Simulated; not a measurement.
# CHAlOS at 8 levels of theory: results, times and hardware

CHAlOS has 5 atoms, and is taken here with a charge of +1 and with spin multiplicity 2. A run at the CCSD(T)/def2-TZVPP level (160 basis functions) took 80 s, on 2 threads of an Arm Neoverse V1.

Neighbour distances: Al–S 2.03 Å, Al–C 2.08 Å, C–O 1.13 Å, Al–H 1.57 Å. Single points, computed with an electronic-structure code. Settings: unrestricted. Hardware for each run: 2 threads of an Arm Neoverse V1.

| Method | Basis | Energy (hartree) | Correlation energy (hartree) | Wall time | Notes |
| --- | --- | --- | --- | --- | --- |
| PBE-D4 | def2-TZVPP (160 functions) | −753.88276 | – | 6.5 s |  |
| r²SCAN-D4 | def2-TZVPP (160 functions) | −754.19851 | – | 13 s |  |
| B3LYP-D4 | def2-TZVPP (160 functions) | −754.35586 | – | 9.0 s |  |
| PBE0-D4 | def2-TZVPP (160 functions) | −753.93087 | – | 11 s |  |
| ωB97M-V | def2-TZVPP (160 functions) | −754.24809 | – | 36 s |  |
| B2PLYP | def2-TZVPP (160 functions) | −753.99642 | – | 12 s | 12 frozen orbitals |
| MP2 | def2-QZVPP (284 functions) | −753.20798 | −0.60610 | 47 s | 12 frozen orbitals |
| CCSD(T) | def2-TZVPP (160 functions) | −753.19678 | −0.61786 | 80 s | 12 frozen orbitals |

No ratio to PBE-D4/def2-TZVPP is drawn for the higher levels, because of different settings or searches for a lower state.

The CCSD(T)/def2-TZVPP run was launched with `dft run in.yaml --threads 2 --pin off --events-out ev --progress --plain --max-ram 4352MiB`.

Times are wall-clock times, each measured once on a shared host, where other jobs can slow it. The program was a development build of December 2026, and later builds may differ in speed. Unless noted, its times include a search for a lower state from other starts. The results hold for the settings shown, and need not be converged.
